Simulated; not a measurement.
# C2H9NSSi2 at 3 levels of theory: results, times and hardware

C2H9NSSi2 (SMILES C[SiH]1N[SiH2]CS1) has 15 atoms, and is taken here as neutral and with spin multiplicity 1. A run at the CCSD(T)/def2-SVP level (141 basis functions) finished in 17 s, on 4 threads of an Arm Neoverse V2. Every run below took under a minute.

Neighbour distances include: Si–S 2.17 Å, C–S 1.85 Å, Si–N 1.75 to 1.76 Å, Si–C 1.88 to 1.90 Å. Single points, computed with an electronic-structure code. Each one ran with 4 threads of an Arm Neoverse V2.
- MP2 (def2-TZVPP, 345 functions; 18 frozen orbitals): 8.1 s; energy −1111.98803 hartree, correlation energy −0.97344 hartree
- CCSD(T) (def2-SVP, 141 functions; 18 frozen orbitals): 17 s; energy −1111.38218 hartree, correlation energy −0.87143 hartree

No ratio is drawn from the two times, since the runs differ in settings.

Another geometry was used too. Neighbour distances include: Si–S 2.14 Å, C–S 1.83 Å, Si–N 1.73 to 1.74 Å, Si–C 1.89 to 1.90 Å. Single point, run with an electronic-structure code. Settings: def2-SVP (141 functions); no search from other starts. r²SCAN-D4 took 2.1 s on 4 threads of an Arm Neoverse V2. Result: energy −1113.08581 hartree.

The CCSD(T)/def2-SVP run was launched with `dft run input.yaml --threads 4 --pin off --max-ram 7830MiB --events-out events.jsonl --progress --plain --runs-dir runs`.

Times are wall-clock times, each measured once on a shared host, where other jobs can slow it. The times of the program are those of a development build of December 2026. Unless noted, its times include a search for a lower state from other starts. Results belong to these settings; their convergence is not shown here.
